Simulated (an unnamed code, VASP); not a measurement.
# Timings for CsBeH3: PBE and r²SCAN

The system is a crystal of composition CsBeH3. A run at the r²SCAN level (5 atoms, 7×7×7 k mesh) finished in 50 s in VASP, with 1 MPI rank on an Intel Xeon Platinum 8481C (Sapphire Rapids).

Starting cell: 5 atoms, space group Pm-3m, edges of 3.652 Å, angles of 90°, 9.74 Å³ per atom. Relaxation of cell and atoms, run with the unnamed code. Further output: DOS, Bader charges, populations and fields on a grid. Settings: plane waves to 420 eV with PAW; an 8×8×8 k mesh; no spin polarisation; started from an earlier run; PBE. Result: relaxed volume 12.26 Å³/atom, gap 0.11 eV.

Another cell: 5 atoms, space group Pm-3m, edges of 3.675 Å, angles of 90°, 9.93 Å³ per atom. Single point with fields on a grid, computed with VASP 6.6.1. Settings: plane waves to 660 eV with PAW (Be, Cs_sv, H); a 7×7×7 k mesh; no spin polarisation. r²SCAN took 50 s with 1 MPI rank on an Intel Xeon Platinum 8481C (Sapphire Rapids). Result: gap 1.21 eV, pressure 15.4 GPa.

The time of r²SCAN includes a first step with PBE, which took 11 s.

Each step of the r²SCAN run was launched with `mpirun -np 1 vasp_std > vasp.out`.

Each time is the wall time of a single run on a shared host, where other jobs can slow it. Gaps are read on the k mesh, which can miss the band edges. The results hold for the settings shown, and need not be converged.
